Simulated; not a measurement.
# How long does HSE06 take for Al16N16H?

The system is a supercell of composition Al16N16H with a charge of +1 per cell. A run at the HSE06 level (33 atoms, 1×1×1 shifted k mesh) finished in 5.7 s, on one NVIDIA H100 GPU and 2 threads of an AMD EPYC 7R13 (Zen 3), building on an earlier run. Every run below took under ten seconds.

Cell: 33 atoms, edges of 6.260, 6.260 and 10.035 Å, angles of 90°, 90° and 120°, 10.32 Å³ per atom. Single points with forces, computed with an electronic-structure code. Settings: a 1×1×1 shifted k mesh; no spin polarisation. Each one ran with one NVIDIA H100 GPU and 2 threads of an AMD EPYC 7R13 (Zen 3).

| Method | Basis | Gap (eV) | Largest force (eV/Å) | Wall time | Notes |
| --- | --- | --- | --- | --- | --- |
| PBE | PAW (an earlier set), 550 eV | 5.52 | 0.021 | 1.7 s |  |
| r²SCAN | PAW (an earlier set), 500 eV | 6.15 | 0.380 | 2.1 s |  |
| HSE06 | PAW (an earlier set), 420 eV | 6.92 | 0.348 | 5.7 s | started from an earlier run; also populations and analysis of states |

No ratio to PBE is drawn for r²SCAN or HSE06, since the runs differ in settings.

Times are wall-clock times, each measured once on a shared host, where other jobs can slow it. Other jobs may have used the GPU too. The program was a development build of December 2026, and later builds may differ in speed. Gaps lie between the cell's highest filled and lowest empty level on the k mesh. The 1×1×1 mesh is coarse, and a denser one would cost more. Results belong to these settings; their convergence is not shown here.
